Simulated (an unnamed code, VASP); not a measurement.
RbNaO2: results and run times by method

The system is a crystal of composition RbNaO2. A run at the r²SCAN level (4 atoms, 6×6×6 k mesh) finished in 6.6 s in the unnamed code, on 1 thread of an Intel Xeon Platinum 8375C (Ice Lake).

Cell: 4 atoms, space group R-3m, edges of 3.613, 3.613 and 6.288 Å, angles of 106.7°, 106.7° and 60°, 16.77 Å³ per atom. Single point with forces, stress and fields on a grid, run with the unnamed code. Settings: plane waves to 500 eV with PAW; a 6×6×6 k mesh; no spin polarisation. r²SCAN took 6.6 s on 1 thread of an Intel Xeon Platinum 8375C (Ice Lake). Result: no gap, pressure 3.9 GPa, largest force 1.297 eV/Å.

The forces show that the atoms are well away from equilibrium.

Another cell: 4 atoms, space group R-3m, edges of 3.383, 3.383 and 6.645 Å, angles of 104.7°, 90° and 120°, 15.74 Å³ per atom. Single point with forces and stress, computed with VASP 6.6.1. Settings: plane waves to 600 eV with PAW (Na_pv, O, Rb_sv); a 10×10×10 k mesh; no spin polarisation; PBEsol. Result: no gap, pressure 4.2 GPa, largest force 0.935 eV/Å.

The forces show that the atoms are well away from equilibrium. A busy host probably lengthened the run of PBEsol.

The r²SCAN run was launched with:
    dft run input.yaml --threads 1 --pin off --max-ram 2560MiB --backend cpu --events-out ev --progress --plain --runs-dir out

Each time is the wall time of a single run on a shared host, where other jobs can slow it. The times of the unnamed code are those of a development build of December 2026. The results hold for the settings shown, and need not be converged.
